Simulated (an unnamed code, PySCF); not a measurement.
# C5H7NSe: results and run times by method

C5H7NSe (SMILES Cc1ccc(N)[se]1) has 14 atoms, and is taken here as neutral and with spin multiplicity 1. A run at the CCSD(T)/def2-SVP level (151 basis functions) took 4.3 min in the unnamed code, on 2 threads of an AMD EPYC (Zen 3).

Neighbour distances include: C–Se 1.90 Å, C–N 1.39 Å, C–C 1.36 to 1.50 Å, N–H 1.02 Å. Single points, computed with the unnamed code. Each one ran with 2 threads of an AMD EPYC (Zen 3).

| Method | Basis | Energy (hartree) | Correlation energy (hartree) | Wall time | Notes |
| --- | --- | --- | --- | --- | --- |
| MP2 | def2-TZVPP (332 functions) | −2649.06929 | −1.29900 | 96 s | 15 frozen orbitals |
| CCSD(T) | def2-SVP (151 functions) | −2648.35571 | −1.15953 | 4.3 min | 15 frozen orbitals |

No ratio is drawn from the two times, since the runs differ in settings.

Another geometry was used too. Neighbour distances include: C–Se 1.89 Å, C–N 1.41 Å, C–C 1.36 to 1.49 Å, N–H 1.01 Å. The geometry need not be a minimum. Single point, computed with PySCF 2.14.0 (with in-house routines). Settings: pcSseg-1 (178 functions); density fitting; PBE0. Result: energy −2650.16163 hartree, HOMO–LUMO gap 5.95 eV, dipole 1.48 D.

Another geometry was used too. Neighbour distances include: C–Se 1.89 to 1.90 Å, C–N 1.38 Å, C–C 1.35 to 1.49 Å, N–H 1.01 Å. Single point, run with the unnamed code. Settings: def2-SVP (151 functions); no search from other starts. r²SCAN-D4 took 9.3 s on 2 threads of an AMD EPYC (Zen 3). Result: energy −2650.40889 hartree, HOMO–LUMO gap 3.92 eV.

The CCSD(T)/def2-SVP run was launched with `dft run input.yaml --threads 2 --pin off --max-ram 5220MiB --events-out events.jsonl --progress --plain --runs-dir runs`.

Each time is the wall time of a single run on a host shared with other jobs, which makes it rough. The unnamed code was a development build of December 2026, and later builds may differ in speed. Unless noted, its times include a search for a lower state from other starts. Results belong to these settings; their convergence is not shown here.
